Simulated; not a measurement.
# HgCdTe2: results and run times by method

The system is a periodic cell of composition HgCdTe2. A run at the HSE06 level (128 atoms, 1×1×1 k mesh) finished in 7.0 min, on one NVIDIA GB200 GPU and 8 threads of an Arm Neoverse V2. Every run below took under ten minutes.

Cell: 128 atoms, space group P1, edges of 18.384 Å, angles of 60°, 34.33 Å³ per atom. Single point with forces, populations and analysis of states, run with an electronic-structure code. Settings: plane waves to 420 eV with PAW; a 1×1×1 k mesh; no spin polarisation. HSE06 took 7.0 min on one NVIDIA GB200 GPU and 8 threads of an Arm Neoverse V2. Result: gap 0.74 eV, largest force 0.126 eV/Å.

Starting cell: 128 atoms, space group P1, edges of 18.384 Å, angles of 60°, 34.32 Å³ per atom. Relaxation of the atoms and part of the cell, run with an electronic-structure code. Further output: populations. Settings: plane waves to 420 eV with PAW; a 1×1×1 shifted k mesh; no spin polarisation. PBEsol took 17 s on one NVIDIA GB200 GPU and 8 threads of an Arm Neoverse V2. Result: relaxed volume 34.33 Å³/atom, gap 1.04 eV.

The HSE06 run was launched with `dft run in.yaml --threads 8 --pin off --max-ram 118750MiB --runs-dir r --events-out ev --progress --plain --backend cuda --devices 0, --max-vram 170GiB`.

Times are wall-clock times, each measured once on a host shared with other jobs, which makes it rough. Other jobs may have used the GPU too. The times of the program are those of a development build of December 2026. Gaps are read on the k mesh, which can miss the band edges. Results belong to these settings; their convergence is not shown here.
